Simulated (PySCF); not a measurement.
# How long does PBE0 take for C12H20O6?

C12H20O6 (SMILES CCC=CCC(=O)OCCOC(=O)OCCOC) has 38 atoms, and is taken here as neutral and with spin multiplicity 1. A run at the PBE0/6-31G* level (292 basis functions) needed 62 s in PySCF, on 1 thread of an Arm Neoverse V1.

Neighbour distances: C–O 1.20 to 1.42 Å, C–C 1.32 to 1.54 Å, C–H 1.08 to 1.10 Å. NMR calculation, computed with PySCF 2.14.0 (with in-house routines). Settings: 6-31G* (292 functions); density fitting. mPW1PW91 took 2.2 min on 1 thread of an Arm Neoverse V1. Result: mean C shielding 117.4 ppm, mean H shielding 28.92 ppm, HOMO–LUMO gap 7.35 eV.

The geometry is the same as above. Single point, computed with PySCF 2.14.0 (with in-house routines). Settings: 6-31G* (292 functions); density fitting. PBE0 took 62 s on 1 thread of an Arm Neoverse V1. Result: energy −919.60161 hartree, HOMO–LUMO gap 7.35 eV, dipole 1.16 D.

Each time is the wall time of a single run on a host shared with other jobs, which makes it rough. Results belong to these settings; their convergence is not shown here.
